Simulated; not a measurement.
# What BLYP and CCSD(T) cost for C3H3FOSe

C3H3FOSe (SMILES OC1(F)C=C[Se]1) has 9 atoms, and is taken here as neutral and with spin multiplicity 1. A run at the CCSD(T)/def2-TZVPP level (245 basis functions) finished in 78 s, on 4 threads of an AMD EPYC 9R45 (Zen 5).

Neighbour distances include: C–Se 1.91 to 2.06 Å, C–F 1.36 Å, C–O 1.35 Å, C–C 1.33 to 1.50 Å. Single points, run with an electronic-structure code. Each one ran with 4 threads of an AMD EPYC 9R45 (Zen 5).

| Method | Basis | Energy (hartree) | Correlation energy (hartree) | HOMO–LUMO gap (eV) | Dipole (D) | Wall time | Notes |
| --- | --- | --- | --- | --- | --- | --- | --- |
| BLYP-D4 | def2-TZVPP (245 functions) | −2692.80370 | – | 3.07 | – | 0.80 s |  |
| revPBE-D4 | def2-TZVPP (245 functions) | −2692.55368 | – | 3.17 | – | 0.80 s |  |
| B97M-V | def2-TZVPP (245 functions) | −2692.31728 | – | 3.65 | – | 3.0 s |  |
| r²SCAN-D4 | def2-TZVPP (245 functions) | −2692.65893 | – | 3.50 | 0.79 | 1.8 s | also forces |
| HSE06-D4 | def2-TZVPP (245 functions) | −2692.21271 | – | 4.36 | – | 1.4 s |  |
| PBE0-D4 | def2-TZVPP (245 functions) | −2692.22338 | – | 5.14 | – | 1.3 s |  |
| r²SCANh-D4 | def2-TZVPP (245 functions) | −2692.63819 | – | 4.24 | – | 1.9 s |  |
| B2PLYP | def2-TZVPP (245 functions) | −2692.22949 | – | – | – | 2.4 s | 14 frozen orbitals |
| MP2 | def2-QZVPP (464 functions) | −2691.21619 | −1.60674 | – | – | 12 s | 14 frozen orbitals |
| RPA@PBE | def2-TZVPP (245 functions) | −2691.34657 | −1.87462 | – | – | 3.2 s | 14 frozen orbitals |
| CCSD(T) | def2-TZVPP (245 functions) | −2690.84710 | −1.29744 | – | – | 78 s | 14 frozen orbitals |

On like hardware and at like settings, B2PLYP/def2-TZVPP took about 0.77 times as long as B97M-V/def2-TZVPP, RPA@PBE/def2-TZVPP about as long and CCSD(T)/def2-TZVPP about 26 times. A ratio under one can come from fewer iterations or a quieter host. No ratio to B97M-V/def2-TZVPP is drawn for MP2/def2-QZVPP, since the runs differ in settings.

The CCSD(T)/def2-TZVPP run was launched with `dft run in.yaml --threads 4 --pin off --events-out ev --progress --plain --max-ram 10444MiB`.

Times are wall-clock times, each measured once on a shared host, where other jobs can slow it. The times of the program are those of a development build of December 2026. Unless noted, its times include a search for a lower state from other starts. Results belong to these settings; their convergence is not shown here.
